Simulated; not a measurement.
# How long does PBE0 take for TaSi3NH10O3?

TaSi3NH10O3 has 18 atoms, and is taken here with a charge of +1 and with spin multiplicity 2. A run at the PBE0-D4/def2-TZVP level (335 basis functions) took 21 s, on one NVIDIA H100 GPU and 2 threads of an AMD EPYC 7R13 (Zen 3). Every run below took under a minute.

Neighbour distances include: Ta–O 1.93 Å, Ta–N 1.79 Å, Si–O 1.69 Å, Si–H 1.50 to 1.51 Å. Single points, run with an electronic-structure code. Settings: def2-TZVP (335 functions); unrestricted; no search from other starts; core potential. Each run used one NVIDIA H100 GPU and 2 threads of an AMD EPYC 7R13 (Zen 3).

| Method | Energy (hartree) | Wall time | Notes |
| --- | --- | --- | --- |
| PBE-D4 | −1211.36506 | 17 s | started from an earlier run |
| PBE0-D4 | −1211.39122 | 21 s |  |

No cost ratio is given, since the runs differ in settings.

The PBE0-D4 run was launched with `dft run in.yaml --threads 2 --pin off --events-out ev --progress --plain --max-ram 32768MiB --backend cuda --devices 0, --max-vram 18GiB`.

Each time is the wall time of a single run on a host shared with other jobs, which makes it rough. Other jobs may have used the GPU too. The times of the program are those of a development build of December 2026. The results hold for the settings shown, and need not be converged.
